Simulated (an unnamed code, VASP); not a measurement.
# The cost of calculations on B33P32

The system is a supercell of composition B33P32 with a charge of +3 per cell. A run at the HSE06 level (65 atoms, 1×1×1 k mesh) finished in 7.8 min in VASP, with 1 MPI rank on an AMD EPYC (Zen 5).

Cell: 65 atoms, edges of 9.040 Å, angles of 90°, 11.37 Å³ per atom. Single points with forces and populations, run with the unnamed code. Settings: no spin polarisation. Each one ran with one NVIDIA H100 GPU and 2 threads of an AMD EPYC 7R13 (Zen 3).
- PBE (plane waves to 420 eV with PAW; 1×1×1 shifted mesh; symmetry off; also analysis of states): gap 0.56 eV, largest force 0.033 eV/Å
- PBEsol (plane waves to 420 eV with PAW; 2×2×2 shifted mesh): gap 0.45 eV, largest force 0.343 eV/Å
- r²SCAN (plane waves to 500 eV with PAW; 1×1×1 shifted mesh; symmetry off; also analysis of states): gap 0.67 eV, largest force 0.105 eV/Å

No ratio to PBE is drawn for r²SCAN, since the runs differ in settings.

The cell is the same as above. Single points with forces and stress, run with VASP 6.6.1. Settings: plane waves to 420 eV with PAW (B, P); a 1×1×1 k mesh; no spin polarisation.
- PBEsol: 2.0 min with 1 MPI rank on an Intel Xeon (Emerald Rapids); largest force 0.577 eV/Å
- HSE06 (PRECFOCK = Fast): 7.8 min with 1 MPI rank on an AMD EPYC (Zen 5); largest force 0.755 eV/Å

No ratio is drawn from the two times, since the runs differ in hardware. The forces show that the atoms are well away from equilibrium. The time of HSE06 includes a first step with PBE, which took 92 s.

Each step of the HSE06 run was launched with `mpirun -np 1 vasp_gam > vasp.out`.

Times are wall-clock times, each measured once on a shared host, where other jobs can slow it. Gaps lie between the cell's highest filled and lowest empty level on the k mesh. The results hold for the settings shown, and need not be converged.
